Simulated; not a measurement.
# C4H9AlSi: results and run times by method

C4H9AlSi (SMILES C#C[CH2][Al]([CH3])[SiH3]) has 15 atoms, and is taken here as neutral and with spin multiplicity 1. A run at the CCSD(T)/def2-SVP level (137 basis functions) finished in 9.6 s, on 2 threads of an Intel Xeon 6975P-C (Granite Rapids). Every run below took under ten seconds.

Neighbour distances include: Al–Si 2.47 Å, Al–C 1.96 to 2.00 Å, C–C 1.23 to 1.45 Å, Si–H 1.51 Å. Single points, run with an electronic-structure code. Hardware for each run: 2 threads of an Intel Xeon 6975P-C (Granite Rapids).
- MP2 (def2-TZVPP, 334 functions; 14 frozen orbitals): 8.7 s; energy −688.42849 hartree, correlation energy −0.85826 hartree
- CCSD(T) (def2-SVP, 137 functions; 14 frozen orbitals): 9.6 s; energy −688.01266 hartree, correlation energy −0.80037 hartree

No ratio is drawn from the two times, since the runs differ in settings.

Another geometry was used too. Neighbour distances include: Al–Si 2.42 Å, Al–C 2.00 to 2.03 Å, C–C 1.20 to 1.44 Å, Si–H 1.48 to 1.49 Å. Single point, run with an electronic-structure code. Settings: def2-SVP (137 functions); no search from other starts. r²SCAN-D4 took 1.4 s on 2 threads of an Intel Xeon 6975P-C (Granite Rapids). Result: energy −689.24858 hartree, HOMO–LUMO gap 3.59 eV.

The CCSD(T)/def2-SVP run was launched with `dft run input.yaml --threads 2 --pin off --max-ram 5220MiB --events-out events.jsonl --progress --plain --runs-dir runs`.

Times are wall-clock times, each measured once on a shared host, where other jobs can slow it. The program was a development build of December 2026, and later builds may differ in speed. Unless noted, its times include a search for a lower state from other starts. The results hold for the settings shown, and need not be converged.
